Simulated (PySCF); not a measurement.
# C7H9NO at 3 levels of theory: results, times and hardware

C7H9NO (SMILES C=CC(=C)C=CC(N)=O) has 18 atoms, and is taken here as neutral and with spin multiplicity 1. An NMR calculation at the PBE0/pcSseg-1 level (198 basis functions) took 42 s in PySCF, on 1 thread of an Intel Xeon Platinum 8223CL. Every run below took under a minute.

Neighbour distances include: C–O 1.21 Å, C–N 1.36 Å, C–C 1.33 to 1.48 Å, N–H 1.00 to 1.01 Å. NMR calculations, computed with PySCF 2.14.0 (with in-house routines). Settings: pcSseg-1 (198 functions); density fitting. Each one ran with 1 thread of an Intel Xeon Platinum 8223CL.
- KT2: 47 s; mean C shielding 53.3 ppm, mean H shielding 25.98 ppm, HOMO–LUMO gap 3.34 eV
- B97-2: 39 s; mean C shielding 46.7 ppm, mean H shielding 26.01 ppm, HOMO–LUMO gap 4.88 eV
- PBE0 (also field gradients): 42 s; mean C shielding 44.1 ppm, mean H shielding 25.85 ppm, HOMO–LUMO gap 5.16 eV

No ratio to KT2 is drawn for B97-2 or PBE0, since the runs differ in settings.

Each time is the wall time of a single run on a shared host, where other jobs can slow it. Results belong to these settings; their convergence is not shown here.
